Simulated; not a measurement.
# C3H7Al at 3 levels of theory: results, times and hardware

C3H7Al (SMILES C[CH][CH2][AlH+]) has 11 atoms, and is taken here with a charge of +1 and with spin multiplicity 2. A run at the CCSD(T)/def2-SVP level (95 basis functions) needed 9.6 s, on 2 threads of an Intel Xeon Platinum 8488C (Sapphire Rapids). Every run below took under ten seconds.

Neighbour distances: Al–C 2.20 Å, C–C 1.37 to 1.47 Å, Al–H 1.60 Å, C–H 1.10 to 1.11 Å. Single points, computed with an electronic-structure code. Settings: unrestricted. Each run used 2 threads of an Intel Xeon Platinum 8488C (Sapphire Rapids).
- MP2 (def2-TZVPP, 233 functions; 8 frozen orbitals): 9.3 s; energy −359.90366 hartree, correlation energy −0.54621 hartree
- CCSD(T) (def2-SVP, 95 functions; 8 frozen orbitals): 9.6 s; energy −359.66030 hartree, correlation energy −0.51751 hartree

No cost ratio is given, since the runs differ in settings.

Another geometry was used too. Neighbour distances: Al–C 2.21 Å, C–C 1.38 to 1.46 Å, Al–H 1.56 Å, C–H 1.08 to 1.10 Å. Single point, computed with an electronic-structure code. Settings: def2-SVP (95 functions); unrestricted; no search from other starts. r²SCAN-D4 took 1.9 s on 2 threads of an Intel Xeon Platinum 8488C (Sapphire Rapids). Result: energy −360.34618 hartree.

The CCSD(T)/def2-SVP run was launched with `dft run input.yaml --threads 2 --pin off --max-ram 4350MiB --events-out events.jsonl --progress --plain --runs-dir runs`.

Each time is the wall time of a single run on a host shared with other jobs, which makes it rough. The times of the program are those of a development build of December 2026. Unless noted, its times include a search for a lower state from other starts. Results belong to these settings; their convergence is not shown here.
